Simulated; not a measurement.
# How long does PBE0 take for Mg2Zn2?

Mg2Zn2 has 4 atoms, and is taken here with a charge of +1 and with spin multiplicity 2. A run at the PBE0/def2-TZVP level (160 basis functions) needed 19 s, on 2 threads of an Arm Neoverse V1, building on an earlier run.

Neighbour distances: Zn–Zn 2.59 Å, Mg–Zn 2.80 Å, Mg–Mg 3.08 Å. Single points, run with an electronic-structure code. Settings: def2-TZVP (160 functions); unrestricted; no search from other starts; started from an earlier run. Each one ran with 2 threads of an Arm Neoverse V1.
- PBE: 8.0 s; energy −3957.94749 hartree
- r²SCAN: 24 s; energy −3958.63065 hartree
- PBE0: 19 s; energy −3958.00802 hartree

No ratio to PBE is drawn for r²SCAN or PBE0, because of a start from an earlier run.

The PBE0 run was launched with `dft run in.yaml --threads 2 --pin off --events-out ev --progress --plain --max-ram 4352MiB`.

Times are wall-clock times, each measured once on a host shared with other jobs, which makes it rough. The program was a development build of December 2026, and later builds may differ in speed. Results belong to these settings; their convergence is not shown here.
